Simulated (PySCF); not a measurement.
# How long does B3LYP take for C4H4S?

C4H4S (SMILES C#CC1CS1) has 9 atoms, and is taken here as neutral and with spin multiplicity 1. An NMR calculation at the B3LYP/6-311G** level (122 basis functions) finished in 5.9 s in PySCF, on 1 thread of an Arm Neoverse V2.

Neighbour distances: C–S 1.80 to 1.83 Å, C–C 1.20 to 1.49 Å, C–H 1.05 to 1.09 Å. NMR calculations, computed with PySCF 2.14.0 (with in-house routines). Settings: density fitting. Hardware for each run: 1 thread of an Arm Neoverse V2.

| Method | Basis | Mean C shielding (ppm) | Mean H shielding (ppm) | HOMO–LUMO gap (eV) | Wall time | Notes |
| --- | --- | --- | --- | --- | --- | --- |
| B3LYP | 6-311G** (122 functions) | 131.9 | 29.72 | 5.76 | 5.9 s | also field gradients |
| PBE0 | pcSseg-1 (112 functions) | 131.6 | 28.88 | 6.35 | 9.2 s | continuum solvent, acetone |

No ratio is drawn from the two times, since the runs differ in settings.

Each time is the wall time of a single run on a host shared with other jobs, which makes it rough. Results belong to these settings; their convergence is not shown here.
